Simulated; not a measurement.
Cu8Te4: results and run times by method

Cu8Te4 has 12 atoms, and is taken here as neutral and with spin multiplicity 1. A run at the RPA@PBE/def2-TZVP level (560 basis functions) needed 17 s, on one NVIDIA H100 GPU and 2 threads of an AMD EPYC 7R13 (Zen 3), building on an earlier run.

Neighbour distances: Cu–Te 2.57 to 2.64 Å, Cu–Cu 2.36 to 2.57 Å. Single points, computed with an electronic-structure code. Settings: def2-TZVP (560 functions); no search from other starts; core potential; started from an earlier run. Hardware for each run: one NVIDIA H100 GPU and 2 threads of an AMD EPYC 7R13 (Zen 3).

Method     Energy (hartree)  Correlation energy (hartree)  HOMO–LUMO gap (eV)  Wall time  Notes
PBE-D4     −14195.12729      –                             1.85                6.0 s      density fitting; also forces
r²SCAN-D4  −14197.37627      –                             2.06                7.5 s      density fitting
PBE0-D4    −14195.12093      –                             3.60                8.5 s      density fitting
MP2        −14185.45476      −5.50970                      –                   14 s       88 frozen orbitals
RPA@PBE    −14186.17875      −6.74446                      –                   17 s       88 frozen orbitals

No ratio to PBE-D4 is drawn for the higher levels, since the runs differ in settings.

The RPA@PBE run was launched with:
    dft run in.yaml --threads 2 --pin off --events-out ev --progress --plain --max-ram 32768MiB --backend cuda --devices 0, --max-vram 18GiB

Each time is the wall time of a single run on a host shared with other jobs, which makes it rough. Other jobs may have used the GPU too. The times of the program are those of a development build of December 2026. Results belong to these settings; their convergence is not shown here.
